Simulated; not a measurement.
CoSi127 at 3 levels of theory: results, times and hardware

The system is a supercell of composition CoSi127 with a charge of +2 per cell. A run at the HSE06 level (128 atoms, 1×1×1 shifted k mesh) needed 4.0 min, on one NVIDIA H100 GPU and 4 threads of an AMD EPYC 7R13 (Zen 3), building on an earlier run. Every run below took under five minutes.

Cell: 128 atoms, edges of 15.471 Å, angles of 60°, 20.46 Å³ per atom. Single points with forces, run with an electronic-structure code. Settings: spin-polarised; total moment held. Each run used one NVIDIA H100 GPU and 4 threads of an AMD EPYC 7R13 (Zen 3).

Method  Basis                         k mesh         Gap (eV)  Largest force (eV/Å)  Net moment (μB)  Wall time  Notes
PBE     PAW (an earlier set), 420 eV  2×2×2 shifted  none      0.097                 1.00             55 s       started from an earlier run; also populations, field gradients and analysis of states
r²SCAN  PAW (an earlier set), 500 eV  2×2×2 shifted  none      0.109                 1.00             27 s
HSE06   PAW (an earlier set), 420 eV  1×1×1 shifted  –         0.720                 –                4.0 min    started from an earlier run; also populations, field gradients and analysis of states

No ratio to PBE is drawn for r²SCAN or HSE06, since the runs differ in settings. At one k point in this cell, the results of HSE06 may be off.

Each time is the wall time of a single run on a shared host, where other jobs can slow it. Other jobs may have used the GPU too. The times of the program are those of a development build of December 2026. With spin, its times can include a search for a lower state. Some runs may not have reached the lowest state. Results belong to these settings; their convergence is not shown here.
